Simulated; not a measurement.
# What PBE and PBE0 cost for C5H13InO

C5H13InO has 20 atoms, and is taken here with a charge of −1 and with spin multiplicity 2. A run at the PBE0-D4/def2-SVP level (175 basis functions) finished in 6.0 s, on 4 threads of an Arm Neoverse V2. Every run below took under ten seconds.

Neighbour distances include: In–O 2.05 Å, In–C 2.17 to 2.18 Å, C–O 1.41 Å, C–C 1.53 Å. Single points, computed with an electronic-structure code. Settings: def2-SVP (175 functions); unrestricted; no search from other starts; core potential. Each one ran with 4 threads of an Arm Neoverse V2.

| Method | Energy (hartree) | Wall time | Notes |
| --- | --- | --- | --- |
| BLYP-D4 | −463.31604 | 3.9 s | started from an earlier run |
| PBE-D4 | −463.13492 | 4.1 s | started from an earlier run |
| PBE0-D4 | −463.17398 | 6.0 s |  |

No ratio to PBE-D4 is drawn for PBE0-D4, since the runs differ in settings. The highest filled level lies above zero in at least one run, where the extra charge is then held only by the finite basis.

The PBE0-D4 run was launched with `dft run in.yaml --threads 4 --pin off --events-out ev --progress --plain --max-ram 4787MiB`.

Times are wall-clock times, each measured once on a shared host, where other jobs can slow it. The program was a development build of December 2026, and later builds may differ in speed. The results hold for the settings shown, and need not be converged.
